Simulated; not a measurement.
# Ta2O5 at 6 levels of theory: results, times and hardware

Ta2O5 has 7 atoms, and is taken here as neutral and with spin multiplicity 1. A run at the CCSD(T)/def2-SVP level (134 basis functions) needed 66 s, on 4 threads of an Arm Neoverse V2, building on an earlier run. Every run below took under five minutes.

Neighbour distances: Ta–Ta 2.92 Å, Ta–O 1.74 to 2.00 Å, O–O 1.49 Å. Single points, computed with an electronic-structure code. Settings: no search from other starts; core potential; started from an earlier run. Each run used 4 threads of an Arm Neoverse V2.

| Method | Basis | Energy (hartree) | Correlation energy (hartree) | HOMO–LUMO gap (eV) | Dipole (D) | Wall time | Notes |
| --- | --- | --- | --- | --- | --- | --- | --- |
| BLYP-D4 | def2-TZVP (235 functions) | −490.45810 | – | 0.51 | – | 3.1 s |  |
| PBE-D4 | def2-TZVP (235 functions) | −490.19714 | – | 0.53 | 2.82 | 3.6 s | also forces |
| r²SCAN-D4 | def2-TZVP (235 functions) | −490.36555 | – | 0.56 | – | 6.0 s |  |
| PBE0-D4 | def2-TZVP (235 functions) | −490.03744 | – | 1.56 | – | 6.5 s |  |
| r²SCANh-D4 | def2-TZVP (235 functions) | −490.27856 | – | 0.97 | – | 7.5 s |  |
| CCSD(T) | def2-SVP (134 functions) | −488.39965 | −1.61338 | – | – | 66 s | 5 frozen orbitals |

No ratio to PBE-D4/def2-TZVP is drawn for the higher levels, since the runs differ in settings. The T1 diagnostic reaches 0.076, so coupled cluster is less dependable here than usual.

The CCSD(T)/def2-SVP run was launched with `dft run in.yaml --threads 4 --pin off --events-out ev --progress --plain --max-ram 4787MiB`.

Times are wall-clock times, each measured once on a host shared with other jobs, which makes it rough. The program was a development build of December 2026, and later builds may differ in speed. Results belong to these settings; their convergence is not shown here.
